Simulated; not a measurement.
# Timings for C5H8O: PBE, CCSD(T) and more

C5H8O (SMILES C#CC(C)OC) has 14 atoms, and is taken here as neutral and with spin multiplicity 1. A run at the CCSD(T)/def2-TZVPP level (298 basis functions) took 19 min, on 4 threads of an Arm Neoverse V1.

Neighbour distances: C–O 1.40 to 1.41 Å, C–C 1.20 to 1.52 Å, C–H 1.06 to 1.10 Å. Single points, run with an electronic-structure code. Each run used 4 threads of an Arm Neoverse V1.

| Method | Basis | Energy (hartree) | Correlation energy (hartree) | HOMO–LUMO gap (eV) | Dipole (D) | Wall time | Notes |
| --- | --- | --- | --- | --- | --- | --- | --- |
| PBE-D4 | def2-TZVPP (298 functions) | −270.24767 | – | 5.80 | 0.84 | 3.3 s | also forces |
| r²SCAN-D4 | def2-TZVPP (298 functions) | −270.42892 | – | 6.44 | 0.87 | 6.5 s | also forces |
| PBE0-D4 | def2-TZVPP (298 functions) | −270.27065 | – | 8.44 | – | 3.8 s |  |
| ωB97M-V | def2-TZVPP (298 functions) | −270.46906 | – | 12.65 | 0.96 | 16 s | also forces |
| ωB97X-V | def2-TZVPP (298 functions) | −270.50580 | – | 13.05 | – | 10 s |  |
| B2PLYP | def2-TZVPP (298 functions) | −270.35979 | – | – | – | 9.0 s | 6 frozen orbitals |
| MP2 | def2-QZVPP (582 functions) | −270.02370 | −1.12874 | – | – | 43 s | 6 frozen orbitals |
| CCSD(T) | def2-TZVPP (298 functions) | −270.02869 | −1.14590 | – | – | 19 min | 6 frozen orbitals |

With matching settings and hardware, r²SCAN-D4/def2-TZVPP took about 2.0 times as long as PBE-D4/def2-TZVPP, and ωB97M-V/def2-TZVPP about 4.7 times. No ratio to PBE-D4/def2-TZVPP is drawn for the other higher levels, since the runs differ in settings.

The CCSD(T)/def2-TZVPP run was launched with `dft run in.yaml --threads 4 --pin off --events-out ev --progress --plain --max-ram 10444MiB`.

Each time is the wall time of a single run on a host shared with other jobs, which makes it rough. The program was a development build of December 2026, and later builds may differ in speed. Unless noted, its times include a search for a lower state from other starts. The results hold for the settings shown, and need not be converged.
